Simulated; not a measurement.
# Timings for C4H6N2O2Si: r²SCAN, CCSD(T) and more

C4H6N2O2Si (SMILES O=C(O[SiH3])c1cc[nH]n1) has 15 atoms, and is taken here as neutral and with spin multiplicity 1. A run at the CCSD(T)/def2-SVP level (160 basis functions) took 50 s, on 4 threads of an Arm Neoverse V2. Every run below took under a minute.

Neighbour distances include: Si–O 1.72 Å, C–O 1.21 to 1.33 Å, N–N 1.32 Å, C–N 1.33 to 1.36 Å. Single points, run with an electronic-structure code. Each one ran with 4 threads of an Arm Neoverse V2.
- MP2 (def2-TZVPP, 374 functions; 13 frozen orbitals): 11 s; energy −704.33310 hartree, correlation energy −1.60901 hartree
- CCSD(T) (def2-SVP, 160 functions; 13 frozen orbitals): 50 s; energy −703.53126 hartree, correlation energy −1.39314 hartree

No cost ratio is given, since the runs differ in settings.

Another geometry was used too. Neighbour distances include: Si–O 1.66 Å, C–O 1.20 to 1.33 Å, N–N 1.32 Å, C–N 1.33 to 1.35 Å. Single point, run with an electronic-structure code. Settings: def2-SVP (160 functions); no search from other starts. r²SCAN-D4 took 1.9 s on 4 threads of an Arm Neoverse V2. Result: energy −704.85828 hartree.

The CCSD(T)/def2-SVP run was launched with `dft run input.yaml --threads 4 --pin off --max-ram 7830MiB --events-out events.jsonl --progress --plain --runs-dir runs`.

Each time is the wall time of a single run on a host shared with other jobs, which makes it rough. The program was a development build of December 2026, and later builds may differ in speed. Unless noted, its times include a search for a lower state from other starts. Results belong to these settings; their convergence is not shown here.
